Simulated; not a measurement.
# Timings for CHGeSi: PBE, CCSDT(Q) and more

CHGeSi has 4 atoms, and is taken here as neutral and with spin multiplicity 2. A run at the CCSDT(Q)/cc-pVDZ level (64 basis functions) needed 5.0 min, on 1 thread of an Intel Xeon at 2.5 GHz. Every run below took under ten minutes.

Neighbour distances: Ge–Si 2.32 Å, Si–C 1.68 Å, C–H 1.08 Å. Single points, run with an electronic-structure code. Settings: cc-pVDZ (64 functions). Each run used 1 thread of an Intel Xeon at 2.5 GHz.

| Method | Energy (hartree) | Correlation energy (hartree) | Dipole (D) | Wall time | Notes |
| --- | --- | --- | --- | --- | --- |
| LDA | −2400.33464 | – | – | 13 s | unrestricted |
| PBE | −2404.50721 | – | – | 28 s | unrestricted |
| r²SCAN | −2404.95063 | – | 0.69 | 67 s | unrestricted; also forces |
| HF | −2402.57972 | – | – | 44 s | unrestricted |
| B3LYP | −2405.07569 | – | – | 25 s | unrestricted |
| BHLYP | −2404.95965 | – | – | 32 s | unrestricted |
| PBE0 | −2404.57592 | – | 0.98 | 27 s | unrestricted; also forces |
| B2PLYP | −2404.42046 | – | – | 44 s | 20 frozen orbitals; unrestricted |
| RPA@PBE | −2403.01350 | −0.51671 | – | 36 s | 20 frozen orbitals; unrestricted |
| CCSD(T) | −2402.88695 | −0.35080 | – | 2.3 min | 20 frozen orbitals; restricted open-shell; also forces |
| CCSDT(Q) | −2402.89181 | −0.35566 | – | 5.0 min | 20 frozen orbitals; restricted open-shell |

No ratio to PBE is drawn for the higher levels, because of different settings or searches for a lower state. ⟨S²⟩ of the unrestricted determinant reaches 1.90, against 0.75 for a pure spin state. CCSDT(Q) lies 4.86 millihartree below CCSD(T). The T1 diagnostic reaches 0.067, so coupled cluster is less dependable here than usual. A busy host probably lengthened the run of HF.

The CCSDT(Q) run was launched with `dft run in.yaml --threads 1 --pin off --events-out ev --progress --plain --max-ram 2393MiB`.

Each time is the wall time of a single run on a host shared with other jobs, which makes it rough. The program was a development build of December 2026, and later builds may differ in speed. Unless noted, its times include a search for a lower state from other starts. The results hold for the settings shown, and need not be converged.
